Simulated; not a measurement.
# The cost of calculations on TiB16N18

The system is a supercell of composition TiB16N18 with a charge of −2 per cell. A run at the HSE06 level (35 atoms, 1×1×1 shifted k mesh) finished in 18 s, on 8 threads of an Arm Neoverse V1. Every run below took under a minute.

Cell: 35 atoms, edges of 7.465, 7.465 and 6.495 Å, angles of 90°, 90° and 120°, 8.96 Å³ per atom. Single points with forces, computed with an electronic-structure code. Settings: no spin polarisation. Each one ran with 8 threads of an Arm Neoverse V1.

| Method | Basis | k mesh | Gap (eV) | Largest force (eV/Å) | Wall time |
| --- | --- | --- | --- | --- | --- |
| LDA | PAW (an earlier set), 420 eV | 1×1×1 shifted | 0.80 | 0.389 | 1.5 s |
| PBE | PAW (an earlier set), 420 eV | 2×2×2 shifted | 0.66 | 0.344 | 3.5 s |
| r²SCAN | PAW (an earlier set), 500 eV | 1×1×1 shifted | 1.09 | 0.272 | 3.4 s |
| HSE06 | PAW (an earlier set), 420 eV | 1×1×1 shifted | 2.11 | 0.586 | 18 s |

With matching settings and hardware, HSE06 took about 12 times as long as LDA. No ratio to LDA is drawn for r²SCAN, since the runs differ in settings. From LDA to HSE06 the gap goes from 0.80 to 2.11 eV.

The HSE06 run was launched with `dft run input.yaml --threads 8 --pin off --max-ram 19783MiB --backend cpu --events-out ev --progress --plain --runs-dir out`.

Each time is the wall time of a single run on a host shared with other jobs, which makes it rough. The program was a development build of December 2026, and later builds may differ in speed. Gaps lie between the cell's highest filled and lowest empty level on the k mesh. The 1×1×1 mesh is coarse, and a denser one would cost more. The results hold for the settings shown, and need not be converged.
